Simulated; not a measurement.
# The cost of calculations on P12

The system is a sheet of composition P12. A run at the HSE06 level (12 atoms, 8×6×1 k mesh) needed 5.7 min, on 8 threads of an Intel Xeon Platinum 8488C (Sapphire Rapids). Every run below took under ten minutes.

Cell: 12 atoms, edges of 3.314, 4.376 and 49.018 Å, angles of 90°. Single points with analysis of states, computed with an electronic-structure code. Settings: no spin polarisation. Hardware for each run: 8 threads of an Intel Xeon Platinum 8488C (Sapphire Rapids).

| Method | Basis | k mesh | Gap (eV) | Wall time | Notes |
| --- | --- | --- | --- | --- | --- |
| PBE | PAW, 420 eV | 12×9×1 | 0.05 | 9.6 s |  |
| r²SCAN | PAW, 500 eV | 12×9×1 | 0.19 | 18 s |  |
| HSE06 | PAW, 420 eV | 8×6×1 | 0.61 | 5.7 min | also fields on a grid |

No ratio to PBE is drawn for r²SCAN or HSE06, since the runs differ in settings.

Another structure of this composition, at the start: 12 atoms, edges of 3.316, 4.379 and 26.615 Å, angles of 90°. Relaxations of the atoms and part of the cell, run with an electronic-structure code. Settings: a 14×10×1 k mesh; no spin polarisation. Hardware for each run: 4 threads of an AMD EPYC (Zen 3).

| Method | Basis | Gap (eV) | Wall time |
| --- | --- | --- | --- |
| PBE-D3(BJ) | PAW, 420 eV | 0.08 | 3.2 min |
| r²SCAN+rVV10 | PAW, 500 eV | 0.38 | 8.1 min |

No ratio is drawn from the two times, since the runs differ in settings.

The HSE06 run was launched with `dft run input.yaml --threads 8 --pin off --max-ram 24576MiB --backend cpu --events-out ev --progress --plain --runs-dir out`.

Each time is the wall time of a single run on a host shared with other jobs, which makes it rough. The program was a development build of December 2026, and later builds may differ in speed. Gaps are read on the k mesh, which can miss the band edges. Results belong to these settings; their convergence is not shown here.
